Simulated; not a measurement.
# The cost of calculations on Mo25Te47

The system is a supercell of composition Mo25Te47. A run at the HSE06 level (72 atoms, 1×1×1 shifted k mesh) needed 4.4 min, on one NVIDIA H100 GPU and 4 threads of an AMD EPYC 7R13 (Zen 3), building on an earlier run. Every run below took under five minutes.

Cell: 72 atoms, edges of 12.031, 12.031 and 13.773 Å, angles of 90°, 90° and 120°, 23.98 Å³ per atom. Single points with forces, run with an electronic-structure code. Settings: spin-polarised; total moment held. Hardware for each run: one NVIDIA H100 GPU and 4 threads of an AMD EPYC 7R13 (Zen 3).

| Method | Basis | k mesh | Gap (eV) | Largest force (eV/Å) | Net moment (μB) | Wall time | Notes |
| --- | --- | --- | --- | --- | --- | --- | --- |
| PBE | PAW (an earlier set), 420 eV | 2×2×2 shifted | 0.15 | 0.121 | 2.00 | 82 s | started from an earlier run; also populations, field gradients and analysis of states |
| r²SCAN | PAW (an earlier set), 500 eV | 2×2×2 shifted | 0.36 | 0.344 | 2.00 | 55 s |  |
| HSE06 | PAW (an earlier set), 420 eV | 1×1×1 shifted | – | 0.662 | – | 4.4 min | started from an earlier run; also populations, field gradients and analysis of states |

No ratio to PBE is drawn for r²SCAN or HSE06, since the runs differ in settings. At one k point in this cell, the results of HSE06 may be off.

Times are wall-clock times, each measured once on a shared host, where other jobs can slow it. Other jobs may have used the GPU too. The times of the program are those of a development build of December 2026. With spin, its times can include a search for a lower state. Gaps lie between the cell's highest filled and lowest empty level on the k mesh. The results hold for the settings shown, and need not be converged.
